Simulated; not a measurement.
What r²SCAN and MP2 cost for CF2Si2

CF2Si2 (SMILES F[Si](F)=C=[Si]) has 5 atoms, and is taken here as neutral and with spin multiplicity 1. A run at the MP2/def2-TZVPP level (177 basis functions) needed 4.8 s, on 1 thread of an Intel Xeon 6975P-C (Granite Rapids).

Neighbour distances: Si–F 1.60 Å, Si–C 1.67 Å. Single points, run with an electronic-structure code. Each run used 1 thread of an Intel Xeon 6975P-C (Granite Rapids).

Method   Basis                       Energy (hartree)  Correlation energy (hartree)  HOMO–LUMO gap (eV)  Dipole (D)  Wall time  Notes
PBE0     def2-TZVPD (203 functions)  −816.43532        –                             4.66                0.20        9.0 s      also forces
MP2      def2-TZVPP (177 functions)  −815.59878        −0.84778                      –                   –           4.8 s      13 frozen orbitals
CCSD(T)  def2-SVP (78 functions)     −814.92848        −0.69388                      –                   –           3.3 s      13 frozen orbitals

No ratio to PBE0/def2-TZVPD is drawn for MP2/def2-TZVPP or CCSD(T)/def2-SVP, since the runs differ in settings.

Another geometry was used too. Neighbour distances: Si–F 1.60 to 1.61 Å, Si–C 1.73 to 1.75 Å. Single point, run with an electronic-structure code. Settings: def2-SVP (78 functions); no search from other starts. r²SCAN-D4 took 1.7 s on 1 thread of an Intel Xeon 6975P-C (Granite Rapids). Result: energy −816.24578 hartree, HOMO–LUMO gap 2.99 eV.

The MP2/def2-TZVPP run was launched with:
    dft run input.yaml --threads 1 --pin off --max-ram 2610MiB --events-out events.jsonl --progress --plain --runs-dir runs

Times are wall-clock times, each measured once on a shared host, where other jobs can slow it. The times of the program are those of a development build of December 2026. Unless noted, its times include a search for a lower state from other starts. Results belong to these settings; their convergence is not shown here.
